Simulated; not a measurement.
# C2H8S2Si at 2 levels of theory: results, times and hardware

C2H8S2Si (SMILES SC[SiH2]CS) has 13 atoms, and is taken here as neutral and with spin multiplicity 1. A run at the r²SCAN-D4/def2-SVP level (122 basis functions) needed 5.1 s, on 2 threads of an AMD EPYC (Zen 3). Every run below took under ten seconds.

Neighbour distances include: C–S 1.83 Å, Si–C 1.90 Å, S–H 1.33 Å, Si–H 1.46 to 1.47 Å. Single points, run with an electronic-structure code. Hardware for each run: 2 threads of an AMD EPYC (Zen 3).

| Method | Basis | Energy (hartree) | HOMO–LUMO gap (eV) | Wall time | Notes |
| --- | --- | --- | --- | --- | --- |
| r²SCAN-D4 | def2-SVP (122 functions) | −1166.36995 | 5.49 | 5.1 s | no search from other starts |
| HF | STO-3G (45 functions) | −1151.43231 | – | 0.55 s |  |

No ratio is drawn from the two times, since the runs differ in settings.

The r²SCAN-D4/def2-SVP run was launched with `dft run input.yaml --threads 2 --pin off --max-ram 5220MiB --events-out events.jsonl --progress --plain --runs-dir runs`.

Times are wall-clock times, each measured once on a host shared with other jobs, which makes it rough. The times of the program are those of a development build of December 2026. Unless noted, its times include a search for a lower state from other starts. The results hold for the settings shown, and need not be converged.
